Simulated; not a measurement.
# What PBE and G₀W₀@PBE cost for SrZrN2

The system is a crystal of composition SrZrN2. A run at the G₀W₀@PBE level (4 atoms, 4×4×4 k mesh) needed 5.1 min, on 2 threads of an Intel Xeon Platinum 8375C (Ice Lake). Every run below took under ten minutes.

Cell: 4 atoms, space group R-3m, edges of 6.307 Å, angles of 31.4°, 15.13 Å³ per atom. Single points with forces, stress and bands on a path, run with an electronic-structure code. Settings: no spin polarisation. Hardware for each run: 4 threads of an Intel Xeon 6975P-C (Granite Rapids).

| Method | Basis | k mesh | Gap (eV) | Pressure (GPa) | Largest force (eV/Å) | Wall time |
| --- | --- | --- | --- | --- | --- | --- |
| PBE | PAW, 420 eV | 8×8×8 | 0.34 | −4.1 | 0.043 | 1.3 s |
| r²SCAN | PAW, 500 eV | 8×8×8 | 0.68 | −5.6 | 0.002 | 2.8 s |
| HSE06 | PAW, 420 eV | 6×6×6 | 1.22 | −7.3 | 0.112 | 58 s |

No ratio to PBE is drawn for r²SCAN or HSE06, since the runs differ in settings.

Another cell: 4 atoms, space group R-3m, edges of 6.229 Å, angles of 31.4°, 14.57 Å³ per atom. Single points, run with an electronic-structure code. Settings: plane waves to 420 eV with PAW; a 4×4×4 k mesh; no spin polarisation. Each run used 2 threads of an Intel Xeon Platinum 8375C (Ice Lake).

| Method | Gap (eV) | Wall time | Notes |
| --- | --- | --- | --- |
| G₀W₀@HSE06 | 1.09 | 3.2 min | 219 empty bands; screening to 140 eV; contour deformation |
| G₀W₀@LDA | 0.69 | 81 s | 219 empty bands; screening to 140 eV; contour deformation |
| G₀W₀@PBE | 0.74 | 5.1 min | 402 empty bands; screening to 210 eV; contour deformation |

The 1.09 eV of G₀W₀@HSE06 is a quasiparticle gap; its starting point has 1.17 eV.

The G₀W₀@PBE run was launched with `dft run input.yaml --threads 2 --pin off --max-ram 3686MiB --backend cpu --events-out ev --progress --plain --runs-dir out`.

Times are wall-clock times, each measured once on a shared host, where other jobs can slow it. The program was a development build of December 2026, and later builds may differ in speed. Gaps are read on the k mesh, which can miss the band edges. The results hold for the settings shown, and need not be converged.
